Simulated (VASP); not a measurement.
# What PBE and r²SCAN cost for ZnGe2N4

The system is a crystal of composition ZnGe2N4. A run at the r²SCAN level (7 atoms, 10×10×10 k mesh) needed 43 min in VASP, with 1 MPI rank on an Intel Xeon.

Cell: 7 atoms, space group I-42m, edges of 5.903 Å, angles of 137.4°, 137.4° and 61.9°, 13.33 Å³ per atom. Single points with forces and stress, run with VASP 6.6.1. Settings: a 10×10×10 k mesh; no spin polarisation.

| Method | Basis | Gap (eV) | Pressure (GPa) | Largest force (eV/Å) | Wall time | Hardware |
| --- | --- | --- | --- | --- | --- | --- |
| PBE | PAW (Ge_d, N, Zn), 600 eV | none | −0.1 | 0.069 | 11 min | 1 MPI rank, AMD EPYC (Zen 5) |
| r²SCAN | PAW (Ge_d, N, Zn), 660 eV | none | −4.8 | 0.272 | 43 min | 1 MPI rank, Intel Xeon |

No ratio is drawn from the two times, since the runs differ in hardware and settings. The time of r²SCAN includes a first step with PBE, which took 13 min.

Each step of the r²SCAN run was launched with `mpirun -np 1 vasp_std > vasp.out`.

Times are wall-clock times, each measured once on a shared host, where other jobs can slow it. Results belong to these settings; their convergence is not shown here.
